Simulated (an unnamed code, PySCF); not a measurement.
# What r²SCAN cost for C6H9Al

C6H9Al (SMILES C#C[C]1([AlH2])CCC1) has 16 atoms, and is taken here as neutral and with spin multiplicity 1.

Neighbour distances: Al–C 2.02 Å, C–C 1.20 to 1.56 Å, Al–H 1.54 to 1.55 Å, C–H 1.05 to 1.10 Å. Single points, run with the unnamed code. Hardware for each run: 4 threads of an Arm Neoverse V2.

| Method | Basis | Energy (hartree) | Wall time | Notes |
| --- | --- | --- | --- | --- |
| r²SCAN-D4 | def2-SVP (147 functions) | −475.93291 | 1.9 s | no search from other starts |
| HF | STO-3G (48 functions) | −468.58044 | 0.16 s |  |

No ratio is drawn from the two times, since the runs differ in settings.

Another geometry was used too. Neighbour distances: Al–C 2.02 Å, C–C 1.20 to 1.56 Å, Al–H 1.55 Å, C–H 1.05 to 1.09 Å. NMR calculation with field gradients, computed with PySCF 2.14.0 (with in-house routines). Settings: pcSseg-1 (171 functions); density fitting; PBE0. Result: mean C shielding 137.9 ppm, mean H shielding 28.57 ppm, HOMO–LUMO gap 5.00 eV.

The r²SCAN-D4/def2-SVP run was launched with `dft run input.yaml --threads 4 --pin off --max-ram 7830MiB --events-out events.jsonl --progress --plain --runs-dir runs`.

Each time is the wall time of a single run on a shared host, where other jobs can slow it. The unnamed code was a development build of December 2026, and later builds may differ in speed. Unless noted, its times include a search for a lower state from other starts. The results hold for the settings shown, and need not be converged.
